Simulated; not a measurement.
# WH2O4 at 3 levels of theory: results, times and hardware

WH2O4 has 7 atoms, and is taken here with a charge of −1 and with spin multiplicity 2. A run at the PBE0-D4/def2-TZVPD level (221 basis functions) took 6.0 s, on 4 threads of an Arm Neoverse V2, building on an earlier run. Every run below took under a minute.

Neighbour distances: W–O 1.71 to 1.96 Å, O–O 1.46 Å, W–H 1.70 Å, O–H 0.97 Å. Single points, run with an electronic-structure code. Settings: def2-TZVPD (221 functions); unrestricted; no search from other starts; core potential; started from an earlier run. Hardware for each run: 4 threads of an Arm Neoverse V2.
- PBE-D4: 5.5 s; energy −369.18283 hartree
- r²SCAN-D4: 10 s; energy −369.32533 hartree
- PBE0-D4: 6.0 s; energy −369.09144 hartree

No ratio to PBE-D4 is drawn for r²SCAN-D4 or PBE0-D4, because of a start from an earlier run. The highest filled level lies above zero in at least one run, where the extra charge is then held only by the finite basis.

The PBE0-D4 run was launched with `dft run in.yaml --threads 4 --pin off --events-out ev --progress --plain --max-ram 3916MiB`.

Times are wall-clock times, each measured once on a shared host, where other jobs can slow it. The times of the program are those of a development build of December 2026. The results hold for the settings shown, and need not be converged.
